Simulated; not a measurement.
# How long does PBE0 take for BSn29H48?

BSn29H48 has 78 atoms, and is taken here as neutral and with spin multiplicity 2. A run at the PBE0-D4/def2-SVP level (1008 basis functions) took 22 s, on one NVIDIA H100 GPU and 11 threads of an AMD EPYC 7R13 (Zen 3), building on an earlier run. Every run below took under a minute.

Neighbour distances: Sn–Sn 2.79 to 3.31 Å, B–Sn 2.26 to 2.31 Å, Sn–H 1.72 to 1.73 Å. Single points, run with an electronic-structure code. Settings: def2-SVP (1008 functions); unrestricted; no search from other starts; density fitting; core potential; started from an earlier run. Hardware for each run: one NVIDIA H100 GPU and 11 threads of an AMD EPYC 7R13 (Zen 3).
- PBE-D4: 9.0 s; energy −6268.55838 hartree
- r²SCAN-D4 (also forces): 14 s; energy −6270.99705 hartree, dipole 0.95 D
- PBE0-D4: 22 s; energy −6268.93748 hartree

No ratio to PBE-D4 is drawn for r²SCAN-D4 or PBE0-D4, because of different settings or a start from an earlier run.

The PBE0-D4 run was launched with `dft run in.yaml --threads 11 --pin off --events-out ev --progress --plain --max-ram 110592MiB --backend cuda --devices 0, --max-vram 75GiB`.

Times are wall-clock times, each measured once on a shared host, where other jobs can slow it. The program was a development build of December 2026, and later builds may differ in speed. Results belong to these settings; their convergence is not shown here.
